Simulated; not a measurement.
# What HF and r²SCAN cost for BSiPH2F2

BSiPH2F2 has 7 atoms, and is taken here as neutral and with spin multiplicity 1. A run at the r²SCAN-D4/def2-SVP level (88 basis functions) finished in 2.2 s, on 1 thread of an AMD EPYC 7R43 (Zen 3).

Neighbour distances include: P–F 1.67 Å, Si–F 1.62 Å, B–P 1.81 Å, B–Si 1.88 Å. Single points, computed with an electronic-structure code. Hardware for each run: 1 thread of an AMD EPYC 7R43 (Zen 3).
- r²SCAN-D4 (def2-SVP, 88 functions; no search from other starts): 2.2 s; energy −856.06337 hartree, HOMO–LUMO gap 2.29 eV
- HF (STO-3G, 35 functions): 0.24 s; energy −844.03613 hartree

No ratio is drawn from the two times, since the runs differ in settings.

The r²SCAN-D4/def2-SVP run was launched with `dft run input.yaml --threads 1 --pin off --max-ram 2610MiB --events-out events.jsonl --progress --plain --runs-dir runs`.

Each time is the wall time of a single run on a shared host, where other jobs can slow it. The times of the program are those of a development build of December 2026. Unless noted, its times include a search for a lower state from other starts. Results belong to these settings; their convergence is not shown here.
